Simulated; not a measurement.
# C2CuN2S2 at 3 levels of theory: results, times and hardware

C2CuN2S2 has 7 atoms, and is taken here with a charge of −1 and with spin multiplicity 3, which need not be its ground state. A run at the PBE0-D4/def2-TZVPD level (288 basis functions) took 4.0 min, on 4 threads of an Intel Xeon 6975P-C (Granite Rapids). Every run below took under five minutes.

Neighbour distances: Cu–N 1.82 Å, C–S 1.63 Å, C–N 1.18 Å. Single points, run with an electronic-structure code. Settings: def2-TZVPD (288 functions); unrestricted; no search from other starts. Hardware for each run: 4 threads of an Intel Xeon 6975P-C (Granite Rapids).
- PBE-D4 (started from an earlier run): 26 s; energy −2621.99760 hartree
- r²SCAN-D4 (started from an earlier run): 38 s; energy −2622.60871 hartree
- PBE0-D4: 4.0 min; energy −2622.01257 hartree

No ratio to PBE-D4 is drawn for r²SCAN-D4 or PBE0-D4, because of different settings or a start from an earlier run. The highest filled level lies above zero in at least one run, where the extra charge is then held only by the finite basis.

The PBE0-D4 run was launched with `dft run in.yaml --threads 4 --pin off --events-out ev --progress --plain --max-ram 4787MiB`.

Each time is the wall time of a single run on a shared host, where other jobs can slow it. The program was a development build of December 2026, and later builds may differ in speed. Results belong to these settings; their convergence is not shown here.
